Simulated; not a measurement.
# Timings for BSi48C48: PBE, HSE06 and more

The system is a supercell of composition BSi48C48. A run at the HSE06 level (97 atoms, 1×1×1 shifted k mesh) finished in 12 min, on 7 threads of an Arm Neoverse V2.

Cell: 97 atoms, edges of 9.234, 10.663 and 10.076 Å, angles of 90°, 10.23 Å³ per atom. Single points with forces, populations and analysis of states, computed with an electronic-structure code. Settings: a 1×1×1 shifted k mesh; spin-polarised; symmetry off.

| Method | Basis | Gap (eV) | Largest force (eV/Å) | Net moment (μB) | Wall time | Hardware |
| --- | --- | --- | --- | --- | --- | --- |
| LDA | PAW, 420 eV | 0.06 | 0.141 | 0.89 | 8.9 s | 1 × NVIDIA H100 + 4 threads, AMD EPYC 7R13 (Zen 3) |
| PBE | PAW, 420 eV | 0.13 | 0.077 | 1.00 | 8.2 s | 1 × NVIDIA H100 + 4 threads, AMD EPYC 7R13 (Zen 3) |
| r²SCAN | PAW, 500 eV | 0.17 | 0.220 | 1.00 | 12 s | 1 × NVIDIA H100 + 4 threads, AMD EPYC 7R13 (Zen 3) |
| HSE06 | PAW, 420 eV | – | 0.167 | – | 12 min | 7 threads, Arm Neoverse V2 |
| PBE0 | PAW, 420 eV | – | 0.192 | – | 69 s | 1 × NVIDIA H100 + 4 threads, AMD EPYC 7R13 (Zen 3) |

No ratio to PBE is drawn for r²SCAN, HSE06 or PBE0, because of different hardware or settings or searches for a lower state. At one k point in this cell, the results of HSE06 and PBE0 may be off.

The HSE06 run was launched with `dft run in.yaml --threads 7 --pin off --max-ram 13300MiB --runs-dir r --events-out ev --progress --plain`.

Each time is the wall time of a single run on a shared host, where other jobs can slow it. Other jobs may have used the GPU too. The times of the program are those of a development build of December 2026. With spin, its times can include a search for a lower state. Gaps lie between the cell's highest filled and lowest empty level on the k mesh. The results hold for the settings shown, and need not be converged.
